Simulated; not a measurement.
# What r²SCAN and CCSD(T) cost for InBGeH4O

InBGeH4O has 8 atoms, and is taken here as neutral and with spin multiplicity 1. A run at the CCSD(T)/def2-SVP level (106 basis functions) took 14 s, on 2 threads of an Arm Neoverse V2. Every run below took under a minute.

Neighbour distances include: In–Ge 3.02 Å, In–O 2.34 Å, Ge–O 1.99 Å, B–O 1.34 Å. Single points, computed with an electronic-structure code. Settings: core potential. Hardware for each run: 2 threads of an Arm Neoverse V2.

| Method | Basis | Energy (hartree) | Correlation energy (hartree) | HOMO–LUMO gap (eV) | Dipole (D) | Wall time | Notes |
| --- | --- | --- | --- | --- | --- | --- | --- |
| PBE0 | def2-TZVPD (223 functions) | −2369.34200 | – | 4.72 | 2.61 | 11 s | also forces |
| MP2 | def2-TZVPP (216 functions) | −2367.43111 | −0.87060 | – | – | 6.3 s | 15 frozen orbitals |
| CCSD(T) | def2-SVP (106 functions) | −2366.79773 | −0.62643 | – | – | 14 s | 15 frozen orbitals |

No ratio to PBE0/def2-TZVPD is drawn for MP2/def2-TZVPP or CCSD(T)/def2-SVP, since the runs differ in settings.

Another geometry was used too. Neighbour distances include: In–Ge 3.12 Å, In–O 2.30 Å, Ge–O 2.03 Å, B–O 1.32 Å. Single point, computed with an electronic-structure code. Settings: def2-SVP (106 functions); no search from other starts; core potential. r²SCAN-D4 took 2.0 s on 2 threads of an Arm Neoverse V2. Result: energy −2369.34207 hartree.

The CCSD(T)/def2-SVP run was launched with `dft run input.yaml --threads 2 --pin off --max-ram 4350MiB --events-out events.jsonl --progress --plain --runs-dir runs`.

Times are wall-clock times, each measured once on a host shared with other jobs, which makes it rough. The times of the program are those of a development build of December 2026. Unless noted, its times include a search for a lower state from other starts. Results belong to these settings; their convergence is not shown here.
